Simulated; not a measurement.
# Timings for Ca2GeN2: PBE and r²SCAN

The system is a crystal of composition Ca2GeN2. A run at the r²SCAN level (5 atoms, 10×10×10 k mesh) took 69 s, on 1 thread of an Arm Neoverse V2. Every run below took under five minutes.

Cell: 5 atoms, space group Immm, edges of 6.037 Å, angles of 140.3°, 132° and 64°, 20.63 Å³ per atom. Single points with forces and stress, run with an electronic-structure code. Settings: a 10×10×10 k mesh; no spin polarisation.
- PBE (plane waves to 420 eV with PAW; also bands on a path, DOS, Bader charges, populations and fields on a grid): 59 s on 1 thread of an AMD EPYC 9R45 (Zen 5); no gap, pressure 0.0 GPa, largest force 0.002 eV/Å
- r²SCAN (plane waves to 500 eV with PAW): 69 s on 1 thread of an Arm Neoverse V2; no gap, pressure −1.6 GPa, largest force 0.355 eV/Å

No ratio is drawn from the two times, since the runs differ in hardware and settings.

The r²SCAN run was launched with `dft run input.yaml --threads 1 --pin off --max-ram 2560MiB --backend cpu --events-out ev --progress --plain --runs-dir out`.

Times are wall-clock times, each measured once on a shared host, where other jobs can slow it. The program was a development build of December 2026, and later builds may differ in speed. The results hold for the settings shown, and need not be converged.
